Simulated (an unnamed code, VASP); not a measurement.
# LaAs at 8 levels of theory: results, times and hardware

The system is a crystal of composition LaAs. A run at the G₀W₀@LDA level (2 atoms, 2×2×2 k mesh) needed 62 s in VASP, with 1 MPI rank on an AMD EPYC (Zen 5).

Cell: 2 atoms, space group F-43m, edges of 4.809 Å, angles of 60°, 39.31 Å³ per atom. Single points, run with VASP 6.6.1. Settings: no spin polarisation.

| Method | Basis | k mesh | Gap (eV) | Pressure (GPa) | Wall time | Hardware | Notes |
| --- | --- | --- | --- | --- | --- | --- | --- |
| PBE | PAW (As, La), 500 eV | 4×4×4 | 1.44 | 0.1 | 13 s | 1 MPI rank, AMD EPYC (Zen 5) |  |
| r²SCAN | PAW (As, La), 550 eV | 4×4×4 | 1.68 | −0.1 | 84 s | 1 MPI rank, Intel Xeon Platinum 8481C (Sapphire Rapids) | also fields on a grid |
| HF | PAW (As, La), 400 eV | 4×4×4 | 7.17 | 4.4 | 9.0 min | 1 MPI rank, AMD EPYC (Zen 5) |  |
| HSE06 | PAW (As, La), 400 eV | 4×4×4 | 2.01 | −0.2 | 6.3 min | 1 MPI rank, AMD EPYC (Zen 5) |  |
| PBE0 | PAW (As, La), 400 eV | 4×4×4 | 2.69 | −0.3 | 6.4 min | 1 MPI rank, AMD EPYC (Zen 5) | also fields on a grid |
| G₀W₀@LDA | PAW (As_GW, La_GW), 500 eV | 2×2×2 | 1.65 | – | 62 s | 1 MPI rank, AMD EPYC (Zen 5) | 53 bands; screening to 100 eV; PRECFOCK = Fast |
| G₀W₀@PBEsol | PAW (As_GW, La_GW), 500 eV | 4×4×4 | 1.62 | – | 10 min | 1 MPI rank, AMD EPYC (Zen 5) | 213 bands; screening to 60 eV; PRECFOCK = Fast |

No ratio to PBE is drawn for the higher levels, since the runs differ in hardware or settings. The 1.65 eV of G₀W₀@LDA is a quasiparticle gap; its starting point has 1.32 eV. The times of r²SCAN, HF, HSE06 and PBE0 include a first step with PBE, which took 19 s, 8.6 s, 10 s and 8.1 s. Of the 10 min for G₀W₀@PBEsol, the GW step itself took 6.8 min.

The cell is the same as above. Single points with forces and stress, computed with the unnamed code. Settings: no spin polarisation.

| Method | Basis | k mesh | Gap (eV) | Pressure (GPa) | Notes |
| --- | --- | --- | --- | --- | --- |
| PBEsol | PAW, 420 eV | 4×4×4 | 1.37 | −1.6 |  |
| r²SCAN | PAW, 500 eV | 6×6×6 | 1.71 | 0.0 | also bands on a path |
| HF | PAW, 420 eV | 4×4×4 | 7.04 | 5.4 | also bands on a path |
| HSE06 | PAW, 420 eV | 4×4×4 | 2.01 | −0.1 |  |

No ratio to PBEsol is drawn for r²SCAN or HSE06, because of different hardware or settings or a very short run. The gap is 0.64 eV wider with HSE06 than with PBEsol.

The starting cell is the same as above. Relaxation of cell and atoms, computed with VASP 6.6.1. Settings: plane waves to 500 eV with PAW (As, La); a 4×4×4 k mesh; no spin polarisation. HSE06 took 22 min with 1 MPI rank on an Intel Xeon. Result: relaxed volume 39.10 Å³/atom, gap 2.01 eV.

The time of HSE06 includes a first relaxation with PBE, which took 20 s.

Starting cell: 2 atoms, space group F-43m, edges of 4.814 Å, angles of 60°, 39.45 Å³ per atom. Relaxations of cell and atoms, computed with the unnamed code. Settings: a 6×6×6 k mesh; no spin polarisation. Each run used 2 threads of an Arm Neoverse V1.

| Method | Basis | Relaxed volume (Å³/atom) | Gap (eV) |
| --- | --- | --- | --- |
| PBEsol | PAW, 420 eV | 37.91 | 1.36 |
| r²SCAN | PAW, 500 eV | 39.31 | 1.71 |

Each step of the G₀W₀@LDA run was launched with `mpirun -np 1 vasp_std > vasp.out`.

Each time is the wall time of a single run on a host shared with other jobs, which makes it rough. Gaps are read on the k mesh, which can miss the band edges. The 2×2×2 mesh is coarse, and a denser one would cost more. Results belong to these settings; their convergence is not shown here.
